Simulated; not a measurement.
# What PBE and CCSD(T) cost for BSiH4

BSiH4 has 6 atoms, and is taken here as neutral and with spin multiplicity 2. A run at the CCSD(T)/def2-TZVPP level (129 basis functions) needed 11 s, on 2 threads of an Arm Neoverse V2.

Neighbour distances: B–Si 1.92 Å, Si–H 1.51 to 1.71 Å, B–H 1.19 to 1.35 Å. Single points, computed with an electronic-structure code. Settings: def2-TZVPP (129 functions); unrestricted. Hardware for each run: 2 threads of an Arm Neoverse V2.

| Method | Energy (hartree) | Correlation energy (hartree) | Wall time | Notes |
| --- | --- | --- | --- | --- |
| PBE-D4 | −316.46798 | – | 1.2 s |  |
| r²SCAN-D4 | −316.61755 | – | 2.8 s |  |
| B3LYP-D4 | −316.69963 | – | 1.6 s |  |
| PBE0-D4 | −316.50317 | – | 1.4 s |  |
| ωB97M-V | −316.60995 | – | 5.5 s |  |
| CCSD(T) | −316.13671 | −0.27476 | 11 s | 6 frozen orbitals |

No ratio to PBE-D4 is drawn for the higher levels, because of different settings or searches for a lower state.

The CCSD(T) run was launched with `dft run in.yaml --threads 2 --pin off --events-out ev --progress --plain --max-ram 4352MiB`.

Times are wall-clock times, each measured once on a shared host, where other jobs can slow it. The times of the program are those of a development build of December 2026. Unless noted, its times include a search for a lower state from other starts. The results hold for the settings shown, and need not be converged.
